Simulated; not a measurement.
# What PBE and HSE06 cost for InAl3Bi4

The system is a crystal of composition InAl3Bi4. A run at the HSE06 level (8 atoms, 4×2×2 k mesh) took 3.1 min, on 4 threads of an Arm Neoverse V1. Every run below took under five minutes.

Cell: 8 atoms, space group Amm2, edges of 4.572, 7.916 and 7.916 Å, angles of 70.6°, 90° and 90°, 33.78 Å³ per atom. Single points with forces, stress and bands on a path, computed with an electronic-structure code. Settings: no spin polarisation. Each one ran with 4 threads of an Arm Neoverse V1.

| Method | Basis | k mesh | Gap (eV) | Pressure (GPa) | Largest force (eV/Å) | Wall time |
| --- | --- | --- | --- | --- | --- | --- |
| PBE | PAW, 420 eV | 6×4×4 | none | 1.3 | 0.057 | 32 s |
| r²SCAN | PAW, 500 eV | 6×4×4 | none | 0.0 | 0.001 | 28 s |
| HSE06 | PAW, 420 eV | 4×2×2 | none | 0.0 | 0.192 | 3.1 min |

No ratio to PBE is drawn for r²SCAN or HSE06, since the runs differ in settings.

Starting cell: 8 atoms, space group Amm2, edges of 4.626, 8.001 and 8.001 Å, angles of 70.6°, 90° and 90°, 34.93 Å³ per atom. Relaxation of cell and atoms, computed with an electronic-structure code. Further output: fields on a grid. Settings: plane waves to 500 eV with PAW; a 6×4×4 k mesh; no spin polarisation. r²SCAN took 2.2 min on 4 threads of an Arm Neoverse V1. Result: relaxed volume 33.78 Å³/atom, gap 0.10 eV.

The HSE06 run was launched with `dft run input.yaml --threads 4 --pin off --max-ram 5529MiB --backend cpu --events-out ev --progress --plain --runs-dir out`.

Times are wall-clock times, each measured once on a host shared with other jobs, which makes it rough. The times of the program are those of a development build of December 2026. Gaps are read on the k mesh, which can miss the band edges. The results hold for the settings shown, and need not be converged.
